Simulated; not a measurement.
# Zr7N8 at 3 levels of theory: results, times and hardware

The system is a supercell of composition Zr7N8. A run at the r²SCAN level (15 atoms, 3×3×3 k mesh) needed 12 s, on 4 threads of an Intel Xeon Platinum 8375C (Ice Lake).

Cell: 15 atoms, edges of 6.499 Å, angles of 60°, 12.94 Å³ per atom. Single points with forces, run with an electronic-structure code. Settings: no spin polarisation. Hardware for each run: 4 threads of an Intel Xeon Platinum 8375C (Ice Lake).
- LDA (plane waves to 420 eV with PAW (an earlier set); 3×3×3 mesh): 5.4 s; no gap, largest force 0.244 eV/Å
- PBE (plane waves to 420 eV with PAW (an earlier set); 6×6×6 mesh): 28 s; no gap, largest force 0.100 eV/Å
- r²SCAN (plane waves to 500 eV with PAW (an earlier set); 3×3×3 mesh): 12 s; no gap, largest force 0.206 eV/Å

No ratio to PBE is drawn for r²SCAN, since the runs differ in settings.

The r²SCAN run was launched with `dft run input.yaml --threads 4 --pin off --max-ram 9420MiB --backend cpu --events-out ev --progress --plain --runs-dir out`.

Each time is the wall time of a single run on a shared host, where other jobs can slow it. The program was a development build of December 2026, and later builds may differ in speed. Results belong to these settings; their convergence is not shown here.
